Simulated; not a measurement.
# What HF and r²SCAN cost for C3H2Sn

C3H2Sn (SMILES C#C[C]#[SnH]) has 6 atoms, and is taken here as neutral and with spin multiplicity 3, which need not be its ground state. A run at the r²SCAN-D4/def2-SVP level (78 basis functions) took 3.6 s, on 1 thread of an Arm Neoverse V1. Every run below took under ten seconds.

Neighbour distances: Sn–C 2.12 Å, C–C 1.25 to 1.30 Å, Sn–H 1.84 Å, C–H 1.05 Å. Single points, run with an electronic-structure code. Settings: unrestricted. Each one ran with 1 thread of an Arm Neoverse V1.
- r²SCAN-D4 (def2-SVP, 78 functions; no search from other starts; core potential): 3.6 s; energy −329.55783 hartree
- HF (STO-3G, 44 functions): 3.6 s; energy −6076.48978 hartree

No cost ratio is given, since the runs differ in settings. ⟨S²⟩ of the unrestricted determinant reaches 2.68, against 2.00 for a pure spin state.

The r²SCAN-D4/def2-SVP run was launched with `dft run input.yaml --threads 1 --pin off --max-ram 2610MiB --events-out events.jsonl --progress --plain --runs-dir runs`.

Each time is the wall time of a single run on a shared host, where other jobs can slow it. The times of the program are those of a development build of December 2026. Unless noted, its times include a search for a lower state from other starts. The results hold for the settings shown, and need not be converged.
